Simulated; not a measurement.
# What PBE and PBE0 cost for C15H12

C15H12 (SMILES Cc1cccc2cc3ccccc3cc12) has 27 atoms, and is taken here as neutral and with spin multiplicity 3, which need not be its ground state. A run at the PBE0-D4/def2-SVP level (270 basis functions) took 65 s, on 4 threads of an Intel Xeon at 2.5 GHz. Every run below took under five minutes.

Neighbour distances: C–C 1.38 to 1.51 Å, C–H 1.10 to 1.11 Å. Single points, run with an electronic-structure code. Settings: def2-SVP (270 functions); unrestricted; no search from other starts. Hardware for each run: 4 threads of an Intel Xeon at 2.5 GHz.
- PBE-D4 (started from an earlier run): 26 s; energy −577.65480 hartree
- PBE0-D4: 65 s; energy −577.70726 hartree

No ratio is drawn from the two times, since the runs differ in settings.

The PBE0-D4 run was launched with `dft run in.yaml --threads 4 --pin off --events-out ev --progress --plain --max-ram 6963MiB`.

Times are wall-clock times, each measured once on a shared host, where other jobs can slow it. The times of the program are those of a development build of December 2026. Results belong to these settings; their convergence is not shown here.
